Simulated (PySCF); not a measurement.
Timings for C3H5F2Se: mPW1PW91 and PBE0

C3H5F2Se (SMILES CC([Se-])C(F)F) has 11 atoms, and is taken here with a charge of −1 and with spin multiplicity 1. An NMR calculation at the PBE0/pcSseg-1 level (151 basis functions) finished in 19 s in PySCF, on 1 thread of an Arm Neoverse V1. Every run below took under a minute.

Neighbour distances: C–Se 1.96 Å, C–F 1.35 to 1.38 Å, C–C 1.51 Å, C–H 1.09 to 1.10 Å. NMR calculations, computed with PySCF 2.14.0 (with in-house routines). Settings: density fitting. Each one ran with 1 thread of an Arm Neoverse V1.

Method    Basis                     Mean C shielding (ppm)  Mean H shielding (ppm)  HOMO–LUMO gap (eV)  Wall time  Notes
PBE0      pcSseg-1 (151 functions)  123.2                   28.95                   5.56                19 s
mPW1PW91  6-31G (82 functions)      141.3                   30.38                   6.68                14 s       continuum solvent, methanol

No cost ratio is given, since the runs differ in settings.

Each time is the wall time of a single run on a shared host, where other jobs can slow it. Results belong to these settings; their convergence is not shown here.
